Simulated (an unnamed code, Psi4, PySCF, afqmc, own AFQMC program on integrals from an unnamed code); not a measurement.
CH2Se at 20 levels of theory: results, times and hardware

CH2Se (SMILES C=[Se]) has 4 atoms, and is taken here as neutral and with spin multiplicity 1.

Neighbour distances: C–Se 1.74 Å, C–H 1.09 Å. Single points, computed with the unnamed code.

Method    Basis                       Energy (hartree)  Correlation energy (hartree)  HOMO–LUMO gap (eV)  Wall time  Hardware                   Notes
BLYP      def2-TZVPP (107 functions)  −2440.85739       –                             1.57                3.9 s      1 thread, Arm Neoverse V2
PBE       def2-TZVPP (107 functions)  −2440.41990       –                             1.58                3.9 s      1 thread, Arm Neoverse V2
r²SCAN    def2-TZVPP (107 functions)  −2440.79479       –                             1.88                7.5 s      1 thread, Arm Neoverse V2
HF        def2-TZVPP (107 functions)  −2438.84672       –                             9.80                2.2 s      1 thread, Arm Neoverse V2
HSE06     def2-TZVPP (107 functions)  −2440.49822       –                             2.87                6.0 s      1 thread, Arm Neoverse V2
PBE0      def2-TZVPP (107 functions)  −2440.49748       –                             3.65                5.4 s      1 thread, Arm Neoverse V2
ωB97M-V   def2-TZVPP (107 functions)  −2440.67558       –                             7.98                34 s       1 thread, Arm Neoverse V2
PBE-QIDH  def2-TZVPP (107 functions)  −2440.17309       –                             –                   7.2 s      1 thread, Arm Neoverse V2  10 frozen orbitals
MP2       def2-TZVPP (107 functions)  −2439.28087       −0.43416                      –                   2.8 s      1 thread, Arm Neoverse V2  10 frozen orbitals
RPA@PBE   def2-TZVPP (107 functions)  −2439.50150       −0.68222                      –                   7.8 s      1 thread, Arm Neoverse V2  10 frozen orbitals
CCSD(T)   def2-TZVPP (107 functions)  −2439.31508       −0.46836                      –                   21 s       1 thread, Arm Neoverse V2  10 frozen orbitals
CCSDT     STO-3G (25 functions)       −2412.18054       −0.12964                      –                   0.44 s     1 thread, Arm Neoverse V1  10 frozen orbitals
CCSDT(Q)  STO-3G (25 functions)       −2412.18115       −0.13024                      –                   0.52 s     1 thread, Arm Neoverse V1  10 frozen orbitals
CCSDTQ    STO-3G (25 functions)       −2412.18123       −0.13032                      –                   15 s       1 thread, Arm Neoverse V1  10 frozen orbitals
full CI   STO-3G (25 functions)       −2412.18125       –                             –                   8.1 s      1 thread, Arm Neoverse V1  10 frozen orbitals

At the same numerical settings on the same kind of machine, ωB97M-V/def2-TZVPP took about 8.7 times as long as PBE/def2-TZVPP, PBE-QIDH/def2-TZVPP about 1.8 times and MP2/def2-TZVPP about 0.71 times. A ratio under one can come from fewer iterations or a quieter host. No ratio to PBE/def2-TZVPP is drawn for some of the others, because of different hardware or settings or searches for a lower state. MP2/def2-TZVPP gives 93 % of the correlation energy of CCSD(T)/def2-TZVPP.

The geometry is the same as above. Single points, computed with Psi4 1.11. Settings: def2-TZVPP (107 functions).

Method   Energy (hartree)  Correlation energy (hartree)  HOMO–LUMO gap (eV)  Dipole (D)  Notes
PBE      −2440.41990       –                             1.58                1.43        also forces
r²SCAN   −2440.79437       –                             1.88                1.60        also forces
HF       −2438.84672       –                             9.80                1.98        also forces
PBE0     −2440.49748       –                             3.65                1.55        also forces
B2PLYP   −2440.42062       –                             –                   –           10 frozen orbitals; density fitting for correlation
MP2      −2439.28087       −0.43416                      –                   –           10 frozen orbitals
MP3      −2439.28903       −0.44231                      –                   –           10 frozen orbitals
CCSD(T)  −2439.31508       −0.46836                      –                   –           10 frozen orbitals

MP2 gives 93 % of the correlation energy of CCSD(T).

The geometry is the same as above. Single points, run with PySCF 2.14.0. Settings: STO-3G (25 functions).

Method   Energy (hartree)  Correlation energy (hartree)  HOMO–LUMO gap (eV)  Dipole (D)  Notes
PBE      −2413.18434       –                             1.64                1.31
r²SCAN   −2413.71932       –                             1.95                1.43
HF       −2412.05091       –                             10.97               1.84
B3LYP    −2413.64495       –                             3.52                1.33
B2PLYP   −2413.26768       –                             –                   –           10 frozen orbitals
MP2      −2412.15577       −0.10486                      –                   –           10 frozen orbitals
CISD     −2412.17123       −0.12032                      –                   –           10 frozen orbitals
CCSD(T)  −2412.18046       −0.12955                      –                   –           10 frozen orbitals
CCSDT    −2412.18054       −0.12964                      –                   –           10 frozen orbitals

No ratio to PBE is drawn for the higher levels, because of a very short run.

Neighbour distances: C–Se 1.74 Å, C–H 1.09 Å. Single point, run with afqmc (an in-house AFQMC program). Settings: cc-pVDZ (51 functions); unrestricted; 12 correlated electrons; integrals made beforehand. AFQMC/CISD (phaseless, with the CISD trial state; statistical error 1.04 millihartree) result: energy −2439.08962 hartree.

The AFQMC/CISD/cc-pVDZ run was launched with:
    afqmc ham --method phaseless --trial cisd --walkers 60 --populations 1 --least-time 40 --time-step 0.005 --steps-per-block 50 --equilibration-blocks 28 --max-blocks 300 --target-error 0.00042 --factor-cut 1e-05 --start spin_pure --seed 9231 --release-times 0.24,0.51,0.99,1.62,2.4 --release-step 0.03 --release-every 4 --taylor-order 6

Times are wall-clock times, each measured once on a host shared with other jobs, which makes it rough. The unnamed code was a development build of December 2026, and later builds may differ in speed. Unless noted, its times include a search for a lower state from other starts. Results belong to these settings; their convergence is not shown here.
